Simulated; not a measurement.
# Timings for Tl2O: PBE, HSE06 and more

The system is a crystal of composition Tl2O. A run at the HSE06 level (6 atoms, 6×6×2 k mesh) needed 79 s, on 4 threads of an Intel Xeon 6975P-C (Granite Rapids). Every run below took under five minutes.

Cell: 6 atoms, space group R-3m, edges of 3.503, 3.503 and 12.928 Å, angles of 97.8°, 97.8° and 60°, 22.61 Å³ per atom. Single points with forces, stress and bands on a path, computed with an electronic-structure code. Settings: no spin polarisation. Hardware for each run: 4 threads of an Intel Xeon 6975P-C (Granite Rapids).
- PBE (plane waves to 420 eV with PAW; 8×8×2 mesh; also fields on a grid): 3.0 s; gap 0.53 eV, pressure 3.5 GPa, largest force 0.234 eV/Å
- r²SCAN (plane waves to 500 eV with PAW; 8×8×2 mesh): 4.2 s; gap 0.85 eV, pressure 1.3 GPa, largest force 0.013 eV/Å
- HSE06 (plane waves to 420 eV with PAW; 6×6×2 mesh; also fields on a grid): 79 s; gap 1.12 eV, pressure 1.6 GPa, largest force 0.023 eV/Å
- PBE0 (plane waves to 420 eV with PAW; 6×6×2 mesh): 78 s; gap 1.70 eV, pressure 1.5 GPa, largest force 0.025 eV/Å

No ratio to PBE is drawn for r²SCAN, HSE06 or PBE0, since the runs differ in settings.

Starting cell: 6 atoms, space group R-3m, edges of 3.568, 3.568 and 12.788 Å, angles of 98°, 98° and 60°, 23.19 Å³ per atom. Relaxations of cell and atoms, computed with an electronic-structure code. Settings: an 8×8×2 k mesh; no spin polarisation. Hardware for each run: 4 threads of an Intel Xeon 6975P-C (Granite Rapids).
- PBE-D4 (plane waves to 420 eV with PAW): 7.7 s; relaxed volume 23.12 Å³/atom, gap 0.41 eV
- r²SCAN+rVV10 (plane waves to 500 eV with PAW; also fields on a grid): 46 s; relaxed volume 22.61 Å³/atom, gap 0.81 eV

No cost ratio is given, since the runs differ in settings.

The HSE06 run was launched with `dft run input.yaml --threads 4 --pin off --max-ram 5529MiB --backend cpu --events-out ev --progress --plain --runs-dir out`.

Times are wall-clock times, each measured once on a shared host, where other jobs can slow it. The times of the program are those of a development build of December 2026. Gaps are read on the k mesh, which can miss the band edges. The results hold for the settings shown, and need not be converged.
